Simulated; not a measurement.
# Timings for Ga4Se3S: PBE, HSE06 and more

The system is a crystal of composition Ga4Se3S. A run at the HSE06 level (8 atoms, 6×6×2 k mesh) needed 2.1 min, on 4 threads of an AMD EPYC 9R45 (Zen 5).

Starting cell: 8 atoms, space group P3m1, edges of 3.733, 3.733 and 16.352 Å, angles of 90°, 90° and 120°, 24.67 Å³ per atom. Relaxations of cell and atoms, computed with an electronic-structure code. Settings: a 6×6×2 k mesh; no spin polarisation. Hardware for each run: 4 threads of an Intel Xeon at 2.7 GHz.
- PBE (plane waves to 420 eV with PAW): 34 s; relaxed volume 27.11 Å³/atom, gap 1.30 eV
- PBEsol-D3(BJ) (plane waves to 420 eV with PAW): 36 s; relaxed volume 22.31 Å³/atom, gap 0.90 eV
- r²SCAN+rVV10 (plane waves to 500 eV with PAW): 62 s; relaxed volume 23.85 Å³/atom, gap 1.54 eV

No ratio to PBE is drawn for r²SCAN+rVV10, since the runs differ in settings.

Another cell: 8 atoms, space group P3m1, edges of 3.726, 3.726 and 15.828 Å, angles of 90°, 90° and 120°, 23.79 Å³ per atom. Single points with forces, stress and bands on a path, computed with an electronic-structure code. Settings: plane waves to 420 eV with PAW; no spin polarisation.
- PBE-D3(BJ) (9×9×2 mesh): 19 s on 4 threads of an Intel Xeon at 2.7 GHz; gap 0.98 eV, pressure 0.0 GPa, largest force 0.001 eV/Å
- HSE06 (6×6×2 mesh): 2.1 min on 4 threads of an AMD EPYC 9R45 (Zen 5); gap 1.87 eV, pressure 0.2 GPa, largest force 0.320 eV/Å

No cost ratio is given, since the runs differ in hardware and settings.

The HSE06 run was launched with `dft run input.yaml --threads 4 --pin off --max-ram 10240MiB --backend cpu --events-out ev --progress --plain --runs-dir out`.

Each time is the wall time of a single run on a host shared with other jobs, which makes it rough. The program was a development build of December 2026, and later builds may differ in speed. Gaps are read on the k mesh, which can miss the band edges. The results hold for the settings shown, and need not be converged.
